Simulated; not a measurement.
CH6FInSi: results and run times by method

CH6FInSi (SMILES [CH3][InH2-][SiH+]F) has 10 atoms, and is taken here as neutral and with spin multiplicity 1. A run at the r²SCAN-D4/def2-SVP level (102 basis functions) needed 3.3 s, on 2 threads of an Intel Xeon at 2.5 GHz (Skylake/Cascade Lake). Every run below took under ten seconds.

Neighbour distances include: In–Si 2.72 Å, In–C 2.20 Å, Si–F 1.62 Å, In–H 1.72 to 1.76 Å. Single points, run with an electronic-structure code. Hardware for each run: 2 threads of an Intel Xeon at 2.5 GHz (Skylake/Cascade Lake).

Method     Basis                     Energy (hartree)  Wall time  Notes
r²SCAN-D4  def2-SVP (102 functions)  −620.90345        3.3 s      no search from other starts; core potential
HF         STO-3G (52 functions)     −6107.35825       1.3 s

No cost ratio is given, since the runs differ in settings.

The r²SCAN-D4/def2-SVP run was launched with:
    dft run input.yaml --threads 2 --pin off --max-ram 4350MiB --events-out events.jsonl --progress --plain --runs-dir runs

Each time is the wall time of a single run on a host shared with other jobs, which makes it rough. The program was a development build of December 2026, and later builds may differ in speed. Unless noted, its times include a search for a lower state from other starts. The results hold for the settings shown, and need not be converged.
